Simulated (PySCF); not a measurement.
# The cost of calculations on C4H5N2O

C4H5N2O (SMILES COc1ccn[n-]1) has 12 atoms, and is taken here with a charge of −1 and with spin multiplicity 1. An NMR calculation at the PBE0/6-311+G(2d,p) level (219 basis functions) took 26 s in PySCF, on 1 thread of an Arm Neoverse V1. Every run below took under a minute.

Neighbour distances include: C–O 1.39 to 1.40 Å, N–N 1.35 Å, C–N 1.33 Å, C–C 1.39 Å. NMR calculations with field gradients and a triplet excitation, computed with PySCF 2.14.0 (with in-house routines). Settings: density fitting. Hardware for each run: 1 thread of an Arm Neoverse V1.
- OLYP (aug-pcSseg-1, 227 functions; also fields on a grid): 47 s; mean C shielding 76.5 ppm, mean H shielding 26.63 ppm, HOMO–LUMO gap 1.68 eV
- PBE0 (6-311+G(2d,p), 219 functions): 26 s; mean C shielding 79.5 ppm, mean H shielding 26.99 ppm, HOMO–LUMO gap 4.37 eV

No cost ratio is given, since the runs differ in settings.

Times are wall-clock times, each measured once on a shared host, where other jobs can slow it. Results belong to these settings; their convergence is not shown here.
